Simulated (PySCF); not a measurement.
# What RPA@PBE and G₀W₀@PBE0 cost for C2H4Ge

The system is C2H4Ge in a periodic box. A run at the G₀W₀@PBE0 level (7 atoms, 1×1×1 k mesh) finished in 21 s in PySCF, on 2 threads of an Intel Xeon Platinum 8259CL (Cascade Lake), building on an earlier run.

Cell: 7 atoms, edges of 13.000, 14.000 and 12.000 Å, angles of 90°. Single points, computed with PySCF 2.14.0. Settings: Gaussian basis def2-svp (all-electron); a 1×1×1 k mesh; no spin polarisation; integrals read from an earlier run. Each run used 2 threads of an Intel Xeon Platinum 8259CL (Cascade Lake).

| Method | Gap (eV) | Correlation energy (eV/atom) | Wall time | Notes |
| --- | --- | --- | --- | --- |
| RPA@PBE | – | −2.922 | 38 s | 11 frozen bands; time includes a second solve with a finite-size correction |
| G₀W₀@PBE0 | 13.04 | – | 21 s | 11 frozen bands |

No ratio is drawn from the two times, because of a start from an earlier run. The 13.04 eV of G₀W₀@PBE0 is a quasiparticle gap; its starting point has 8.47 eV.

The G₀W₀@PBE0 run was launched with `OMP_NUM_THREADS=2 python -u run.py > log`.

Each time is the wall time of a single run on a shared host, where other jobs can slow it. Gaps lie between the cell's highest filled and lowest empty level on the k mesh. The results hold for the settings shown, and need not be converged.
